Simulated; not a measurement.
# The cost of calculations on C3H12BPSi

C3H12BPSi (SMILES CCB(C)P[SiH3]) has 18 atoms, and is taken here as neutral and with spin multiplicity 3, which need not be its ground state. A run at the PBE0/def2-SVPD level (224 basis functions) took 13 s, on 4 threads of an Arm Neoverse V1.

Neighbour distances include: Si–P 2.25 Å, B–P 1.91 Å, C–C 1.53 Å, B–C 1.57 to 1.58 Å. Single point, run with an electronic-structure code. Settings: def2-SVPD (224 functions); unrestricted. PBE0 took 13 s on 4 threads of an Arm Neoverse V1. Result: energy −776.37328 hartree.

Another geometry was used too. Neighbour distances include: Si–P 2.22 Å, B–P 1.87 Å, C–C 1.54 Å, B–C 1.58 to 1.59 Å. Single point, computed with an electronic-structure code. Settings: def2-SVP (152 functions); unrestricted; no search from other starts. r²SCAN-D4 took 4.2 s on 4 threads of an Arm Neoverse V1. Result: energy −776.65038 hartree.

The PBE0/def2-SVPD run was launched with `dft run input.yaml --threads 4 --pin off --max-ram 7830MiB --events-out events.jsonl --progress --plain --runs-dir runs`.

Times are wall-clock times, each measured once on a shared host, where other jobs can slow it. The program was a development build of December 2026, and later builds may differ in speed. Unless noted, its times include a search for a lower state from other starts. The results hold for the settings shown, and need not be converged.
